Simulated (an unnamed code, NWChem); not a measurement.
# CHAgO at 14 levels of theory: results, times and hardware

CHAgO has 4 atoms, and is taken here as neutral and with spin multiplicity 1. A run at the CCSD(T)/def2-TZVPD level (126 basis functions) needed 13 s in the unnamed code, on 4 threads of an Arm Neoverse V1, building on an earlier run.

Neighbour distances: Ag–C 2.05 Å, C–O 1.12 Å, Ag–H 1.64 Å. Single points, run with the unnamed code. Settings: no search from other starts; core potential; started from an earlier run. Each run used 4 threads of an Arm Neoverse V1.

| Method | Basis | Energy (hartree) | Correlation energy (hartree) | HOMO–LUMO gap (eV) | Wall time | Notes |
| --- | --- | --- | --- | --- | --- | --- |
| LDA | def2-TZVP (108 functions) | −259.80789 | – | 2.55 | 0.35 s |  |
| PBE-D4 | def2-TZVP (108 functions) | −260.84381 | – | 2.57 | 0.55 s |  |
| r²SCAN-D4 | def2-TZVP (108 functions) | −260.94379 | – | 2.93 | 1.3 s |  |
| HF | def2-TZVP (108 functions) | −259.44902 | – | 9.98 | 0.30 s |  |
| B3LYP-D4 | def2-TZVP (108 functions) | −261.01076 | – | 4.13 | 0.65 s |  |
| BHLYP-D4 | def2-TZVP (108 functions) | −260.78684 | – | 6.42 | 0.75 s |  |
| ωB97M-V | def2-TZVP (108 functions) | −260.85029 | – | 8.72 | 2.6 s |  |
| MP2 | def2-TZVP (108 functions) | −260.32851 | −0.87948 | – | 0.50 s | 2 frozen orbitals |
| RPA@PBE | def2-TZVP (108 functions) | −260.63182 | −1.23318 | – | 1.2 s | 2 frozen orbitals |
| CCSD(T) | def2-TZVPD (126 functions) | −260.33496 | −0.88558 | – | 13 s | 2 frozen orbitals |

No ratio to PBE-D4/def2-TZVP is drawn for the higher levels, because of different settings or a start from an earlier run.

Another geometry was used too. Neighbour distances: Ag–C 1.99 Å, C–O 1.14 Å, Ag–H 1.57 Å. Single points, computed with NWChem 7.3.0. Hardware for each run: 1 thread of an Intel Xeon Platinum 8488C (Sapphire Rapids).

| Method | Basis | Energy (hartree) | HOMO–LUMO gap (eV) | Dipole (D) | Notes |
| --- | --- | --- | --- | --- | --- |
| SVWN5 | STO-3G (38 functions) | −5254.73295 | – | 1.48 | also forces |
| r²SCAN | def2-SVP (64 functions) | −260.75837 | 3.45 | 2.54 | core potential; also forces |
| HF | def2-SVP (64 functions) | −259.25167 | 10.19 | 4.26 | core potential; also forces |
| PBE0 | def2-SVP (64 functions) | −260.62735 | – | 2.92 | core potential; also forces |
| B2PLYP | def2-SVP (64 functions) | −260.47546 | – | – | 2 frozen orbitals; core potential |

The CCSD(T)/def2-TZVPD run was launched with `dft run in.yaml --threads 4 --pin off --events-out ev --progress --plain --max-ram 3916MiB`.

Each time is the wall time of a single run on a shared host, where other jobs can slow it. The times of the unnamed code are those of a development build of December 2026. The results hold for the settings shown, and need not be converged.
